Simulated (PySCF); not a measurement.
Timings for C8H7FO2: WP04 and PBE0

C8H7FO2 (SMILES O=C(O)Cc1ccc(F)cc1) has 18 atoms, and is taken here as neutral and with spin multiplicity 1. An NMR calculation at the PBE0/pcSseg-1 level (222 basis functions) finished in 23 s in PySCF, on 2 threads of an Intel Xeon Platinum 8488C (Sapphire Rapids). Every run below took under five minutes.

Neighbour distances include: C–F 1.33 Å, C–O 1.20 to 1.34 Å, C–C 1.39 to 1.51 Å, O–H 0.97 Å. NMR calculations, run with PySCF 2.14.0 (with in-house routines). Settings: density fitting. Each one ran with 2 threads of an Intel Xeon Platinum 8488C (Sapphire Rapids).

Method  Basis                     Mean C shielding (ppm)  Mean H shielding (ppm)  HOMO–LUMO gap (eV)  Wall time  Notes
PBE0    pcSseg-1 (222 functions)  55.0                    25.37                   6.52                23 s       also field gradients
WP04    pcSseg-2 (494 functions)  38.3                    25.75                   5.54                92 s

No ratio is drawn from the two times, since the runs differ in settings.

Times are wall-clock times, each measured once on a shared host, where other jobs can slow it. Results belong to these settings; their convergence is not shown here.
